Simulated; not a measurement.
# Timings for C5H9NSSi: HF and r²SCAN

C5H9NSSi (SMILES [SiH3]SC1=CN=CCC1) has 17 atoms, and is taken here as neutral and with spin multiplicity 1. A run at the r²SCAN-D4/def2-SVP level (165 basis functions) took 3.0 s, on 4 threads of an Arm Neoverse V1.

Neighbour distances include: Si–S 2.15 Å, C–S 1.78 Å, C–N 1.27 to 1.38 Å, C–C 1.34 to 1.53 Å. Single points, computed with an electronic-structure code. Hardware for each run: 4 threads of an Arm Neoverse V1.
- r²SCAN-D4 (def2-SVP, 165 functions; no search from other starts): 3.0 s; energy −937.76400 hartree
- HF (STO-3G, 57 functions): 0.28 s; energy −924.76568 hartree

No ratio is drawn from the two times, since the runs differ in settings.

The r²SCAN-D4/def2-SVP run was launched with `dft run input.yaml --threads 4 --pin off --max-ram 7830MiB --events-out events.jsonl --progress --plain --runs-dir runs`.

Times are wall-clock times, each measured once on a host shared with other jobs, which makes it rough. The times of the program are those of a development build of December 2026. Unless noted, its times include a search for a lower state from other starts. The results hold for the settings shown, and need not be converged.
